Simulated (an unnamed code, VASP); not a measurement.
# Timings for Zr3W4Se8S6: r²SCAN

The system is an interface cell of composition Zr3W4Se8S6. A run at the r²SCAN+rVV10 level (21 atoms, 6×6×1 k mesh) took 3.2 h in VASP, with 1 MPI rank on an Intel Xeon (Emerald Rapids).

Cell: 21 atoms, edges of 6.385, 6.385 and 24.460 Å, angles of 90°, 90° and 120°. Single point with forces and fields on a grid, run with the unnamed code. Settings: plane waves to 420 eV with fully relativistic PAW; a 6×6×1 k mesh; noncollinear spin; PBEsol+SOC. Result: no gap, largest force 0.062 eV/Å.

Another structure of this composition: 21 atoms, edges of 6.484, 6.484 and 24.460 Å, angles of 90°, 90° and 120°. Single point with forces and stress, run with VASP 6.6.1. Settings: plane waves to 440 eV with PAW (S, Se, W_sv, Zr_sv); a 6×6×1 k mesh; no spin polarisation. r²SCAN+rVV10 took 3.2 h with 1 MPI rank on an Intel Xeon (Emerald Rapids). Result: gap 0.18 eV, largest force 0.130 eV/Å.

The time of r²SCAN+rVV10 includes a first step with PBE, which took 57 min.

Each step of the r²SCAN+rVV10 run was launched with `mpirun -np 1 vasp_std > vasp.out`.

Each time is the wall time of a single run on a host shared with other jobs, which makes it rough. The unnamed code was a development build of December 2026. Gaps lie between the cell's highest filled and lowest empty level on the k mesh. The results hold for the settings shown, and need not be converged.
